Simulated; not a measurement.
# The cost of calculations on CH7AlO2Si

CH7AlO2Si has 12 atoms, and is taken here as neutral and with spin multiplicity 1. A run at the CCSD(T)/def2-TZVPP level (275 basis functions) needed 3.5 min, on 4 threads of an Arm Neoverse V1. Every run below took under five minutes.

Neighbour distances include: Al–O 1.93 Å, Si–C 1.88 Å, Al–C 1.97 Å, C–O 1.37 to 1.60 Å. Single points, run with an electronic-structure code. Hardware for each run: 4 threads of an Arm Neoverse V1.

| Method | Basis | Energy (hartree) | Correlation energy (hartree) | HOMO–LUMO gap (eV) | Dipole (D) | Wall time | Notes |
| --- | --- | --- | --- | --- | --- | --- | --- |
| PBE-D4 | def2-TZVPP (275 functions) | −724.25098 | – | 4.50 | 3.12 | 3.3 s | also forces |
| r²SCAN-D4 | def2-TZVPP (275 functions) | −724.59796 | – | 5.15 | 3.20 | 6.5 s | also forces |
| B3LYP-D4 | def2-TZVPP (275 functions) | −724.81393 | – | 6.17 | 3.18 | 6.5 s | also forces |
| PBE0-D4 | def2-TZVPP (275 functions) | −724.30497 | – | 6.62 | – | 4.0 s |  |
| ωB97X-V | def2-TZVPP (275 functions) | −724.60122 | – | 10.91 | – | 10 s |  |
| B2PLYP | def2-TZVPP (275 functions) | −724.37184 | – | – | – | 7.5 s | 13 frozen orbitals |
| MP2 | def2-QZVPP (521 functions) | −723.53105 | −0.92968 | – | – | 29 s | 13 frozen orbitals |
| CCSD(T) | def2-TZVPP (275 functions) | −723.51982 | −0.94386 | – | – | 3.5 min | 13 frozen orbitals |

On like hardware and at like settings, r²SCAN-D4/def2-TZVPP took about 2.0 times as long as PBE-D4/def2-TZVPP, and B3LYP-D4/def2-TZVPP about 2.0 times. No ratio to PBE-D4/def2-TZVPP is drawn for the other higher levels, since the runs differ in settings.

The CCSD(T)/def2-TZVPP run was launched with `dft run in.yaml --threads 4 --pin off --events-out ev --progress --plain --max-ram 10444MiB`.

Each time is the wall time of a single run on a host shared with other jobs, which makes it rough. The times of the program are those of a development build of December 2026. Unless noted, its times include a search for a lower state from other starts. Results belong to these settings; their convergence is not shown here.
